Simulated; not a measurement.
# What BLYP and CCSD(T) cost for BSiNH4Te

BSiNH4Te (SMILES [TeH]B1N[SiH2]1) has 8 atoms, and is taken here as neutral and with spin multiplicity 1. A run at the CCSD(T)/def2-TZVPP level (210 basis functions) needed 2.6 min, on 2 threads of an Arm Neoverse V1. Every run below took under five minutes.

Neighbour distances include: B–Te 2.13 Å, Si–N 1.75 Å, B–Si 1.92 Å, B–N 1.38 Å. Single points, computed with an electronic-structure code. Settings: core potential. Hardware for each run: 2 threads of an Arm Neoverse V1.

| Method | Basis | Energy (hartree) | Correlation energy (hartree) | HOMO–LUMO gap (eV) | Dipole (D) | Wall time | Notes |
| --- | --- | --- | --- | --- | --- | --- | --- |
| BLYP-D4 | def2-TZVPP (210 functions) | −639.50940 | – | 4.04 | – | 3.1 s |  |
| revPBE-D4 | def2-TZVPP (210 functions) | −639.56310 | – | 4.13 | – | 3.0 s |  |
| B97M-V | def2-TZVPP (210 functions) | −639.50137 | – | 4.44 | – | 13 s |  |
| r²SCAN-D4 | def2-TZVPP (210 functions) | −639.61462 | – | 4.56 | 1.23 | 7.5 s | also forces |
| HSE06-D4 | def2-TZVPP (210 functions) | −639.36370 | – | 5.14 | – | 4.7 s |  |
| LC-ωPBE | def2-TZVPP (210 functions) | −639.46283 | – | 10.47 | – | 3.7 s |  |
| PBE0-D4 | def2-TZVPP (210 functions) | −639.37701 | – | 5.90 | – | 4.1 s |  |
| PBE-QIDH | def2-TZVPP (210 functions) | −639.10799 | – | – | – | 8.0 s | 11 frozen orbitals |
| MP2 | def2-QZVPP (386 functions) | −638.54425 | −1.07948 | – | – | 23 s | 11 frozen orbitals |
| RPA@PBE | def2-TZVPP (210 functions) | −638.72149 | −1.32140 | – | – | 8.0 s | 11 frozen orbitals |
| CCSD(T) | def2-TZVPP (210 functions) | −638.37731 | −0.92688 | – | – | 2.6 min | 11 frozen orbitals |

With matching settings and hardware, PBE-QIDH/def2-TZVPP took about 2.6 times as long as BLYP-D4/def2-TZVPP, RPA@PBE/def2-TZVPP about 2.6 times and CCSD(T)/def2-TZVPP about 50 times. No ratio to BLYP-D4/def2-TZVPP is drawn for r²SCAN-D4/def2-TZVPP or MP2/def2-QZVPP, since the runs differ in settings.

The CCSD(T)/def2-TZVPP run was launched with `dft run in.yaml --threads 2 --pin off --events-out ev --progress --plain --max-ram 4352MiB`.

Each time is the wall time of a single run on a host shared with other jobs, which makes it rough. The program was a development build of December 2026, and later builds may differ in speed. Unless noted, its times include a search for a lower state from other starts. Results belong to these settings; their convergence is not shown here.
